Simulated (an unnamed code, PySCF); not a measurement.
# C6H6N2S at 3 levels of theory: results, times and hardware

C6H6N2S (SMILES C=CC=Cc1cnsn1) has 15 atoms, and is taken here as neutral and with spin multiplicity 1.

Neighbour distances: N–S 1.62 to 1.63 Å, C–N 1.31 to 1.33 Å, C–C 1.33 to 1.44 Å, C–H 1.07 to 1.08 Å. Single points, computed with the unnamed code. Each run used 4 threads of an Arm Neoverse V1.

| Method | Basis | Energy (hartree) | Wall time | Notes |
| --- | --- | --- | --- | --- |
| r²SCAN-D4 | def2-SVP (160 functions) | −739.29022 | 2.8 s | no search from other starts |
| HF | STO-3G (55 functions) | −728.46956 | 0.28 s |  |

No cost ratio is given, since the runs differ in settings.

Neighbour distances: N–S 1.62 to 1.63 Å, C–N 1.31 to 1.33 Å, C–C 1.33 to 1.44 Å, C–H 1.07 to 1.08 Å. NMR calculation with field gradients and fields on a grid, run with PySCF 2.14.0 (with in-house routines). Settings: pcSseg-1 (190 functions); density fitting; PBE0. Result: mean C shielding 42.5 ppm, mean H shielding 24.48 ppm, HOMO–LUMO gap 4.52 eV.

The r²SCAN-D4/def2-SVP run was launched with `dft run input.yaml --threads 4 --pin off --max-ram 7830MiB --events-out events.jsonl --progress --plain --runs-dir runs`.

Each time is the wall time of a single run on a host shared with other jobs, which makes it rough. The unnamed code was a development build of December 2026, and later builds may differ in speed. Unless noted, its times include a search for a lower state from other starts. The results hold for the settings shown, and need not be converged.
